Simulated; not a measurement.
# Timings for Ga13As13H30: PBE and PBE0

Ga13As13H30 has 56 atoms, and is taken here as neutral and with spin multiplicity 3, which need not be its ground state. A run at the PBE0-D4/def2-SVP level (982 basis functions) finished in 2.5 min, on one NVIDIA H100 GPU and 11 threads of an AMD EPYC 7R13 (Zen 3).

Neighbour distances: Ga–As 2.43 to 2.53 Å, As–H 1.53 Å, Ga–H 1.58 Å. Single points, computed with an electronic-structure code. Settings: def2-SVP (982 functions); unrestricted; no search from other starts; density fitting. Hardware for each run: one NVIDIA H100 GPU and 11 threads of an AMD EPYC 7R13 (Zen 3).
- PBE-D4 (started from an earlier run): 22 s; energy −54093.35916 hartree
- PBE0-D4: 2.5 min; energy −54094.75987 hartree

No cost ratio is given, since the runs differ in settings.

The PBE0-D4 run was launched with `dft run in.yaml --threads 11 --pin off --events-out ev --progress --plain --max-ram 174080MiB --backend cuda --devices 0, --max-vram 75GiB`.

Each time is the wall time of a single run on a shared host, where other jobs can slow it. The times of the program are those of a development build of December 2026. Results belong to these settings; their convergence is not shown here.
